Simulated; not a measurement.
# How long does r²SCAN take for Ba3PbN?

The system is a crystal of composition Ba3PbN. A relaxation of cell and atoms at the r²SCAN level (5 atoms, 6×6×6 k mesh) needed 79 s, on 1 thread of an Arm Neoverse V1. Every run below took under five minutes.

Starting cell: 5 atoms, space group Pm-3m, edges of 5.512 Å, angles of 90°, 33.49 Å³ per atom. Relaxation of cell and atoms, run with an electronic-structure code. Settings: plane waves to 500 eV with PAW; a 6×6×6 k mesh; no spin polarisation. r²SCAN took 79 s on 1 thread of an Arm Neoverse V1. Result: relaxed volume 34.28 Å³/atom, no gap.

Starting cell: 5 atoms, space group Pm-3m, edges of 5.437 Å, angles of 90°, 32.15 Å³ per atom. Relaxation of cell and atoms, run with an electronic-structure code. Settings: plane waves to 420 eV with PAW; an 8×8×8 k mesh; no spin polarisation. PBEsol took 48 s on 1 thread of an Arm Neoverse V1. Result: relaxed volume 32.76 Å³/atom, no gap.

The r²SCAN run was launched with `dft run input.yaml --threads 1 --pin off --max-ram 2560MiB --backend cpu --events-out ev --progress --plain --runs-dir out`.

Times are wall-clock times, each measured once on a host shared with other jobs, which makes it rough. The times of the program are those of a development build of December 2026. The results hold for the settings shown, and need not be converged.
